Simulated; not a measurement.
# How long does r²SCAN take for NaPd2Hg?

The system is a crystal of composition NaPd2Hg. A relaxation of cell and atoms at the r²SCAN level (4 atoms, 12×12×12 k mesh) needed 43 s, on 1 thread of an Intel Xeon 6975P-C (Granite Rapids). Every run below took under a minute.

Starting cell: 4 atoms, space group Fm-3m, edges of 4.614 Å, angles of 60°, 17.37 Å³ per atom. Relaxations of cell and atoms, run with an electronic-structure code. Settings: a 12×12×12 k mesh; no spin polarisation. Each run used 1 thread of an Intel Xeon 6975P-C (Granite Rapids).

| Method | Basis | Relaxed volume (Å³/atom) | Gap (eV) | Wall time |
| --- | --- | --- | --- | --- |
| PBE | PAW, 420 eV | 17.86 | none | 34 s |
| r²SCAN | PAW, 500 eV | 17.21 | none | 43 s |

No ratio is drawn from the two times, since the runs differ in settings.

The r²SCAN run was launched with `dft run input.yaml --threads 1 --pin off --max-ram 2560MiB --backend cpu --events-out ev --progress --plain --runs-dir out`.

Each time is the wall time of a single run on a shared host, where other jobs can slow it. The program was a development build of December 2026, and later builds may differ in speed. The results hold for the settings shown, and need not be converged.
